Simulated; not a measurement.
CGe5: results and run times by method

CGe5 has 6 atoms, and is taken here as neutral and with spin multiplicity 1. A run at the CCSD(T)/def2-SVP level (174 basis functions) took 25 s, on 4 threads of an Intel Xeon 6975P-C (Granite Rapids), building on an earlier run. Every run below took under a minute.

Neighbour distances: Ge–Ge 2.55 to 2.86 Å, Ge–C 1.89 to 2.18 Å. Single points, run with an electronic-structure code. Settings: no search from other starts; started from an earlier run. Each one ran with 4 threads of an Intel Xeon 6975P-C (Granite Rapids).

Method      Basis                      Energy (hartree)  Correlation energy (hartree)  HOMO–LUMO gap (eV)  Dipole (D)  Wall time  Notes
PBE-D4      def2-TZVP (271 functions)  −10421.60590      –                             1.86                0.32        3.1 s      also forces
r²SCAN-D4   def2-TZVP (271 functions)  −10423.11840      –                             2.06                –           5.5 s
B3LYP-D4    def2-TZVP (271 functions)  −10423.41511      –                             2.98                –           7.0 s
PBE0-D4     def2-TZVP (271 functions)  −10421.84181      –                             3.27                –           9.0 s
r²SCAN0-D4  def2-TZVP (271 functions)  −10423.00598      –                             3.39                –           9.5 s
CCSD(T)     def2-SVP (174 functions)   −10414.57857      −1.26213                      –                   –           25 s       46 frozen orbitals

No ratio to PBE-D4/def2-TZVP is drawn for the higher levels, since the runs differ in settings.

The CCSD(T)/def2-SVP run was launched with:
    dft run in.yaml --threads 4 --pin off --events-out ev --progress --plain --max-ram 4787MiB

Times are wall-clock times, each measured once on a shared host, where other jobs can slow it. The program was a development build of December 2026, and later builds may differ in speed. Results belong to these settings; their convergence is not shown here.
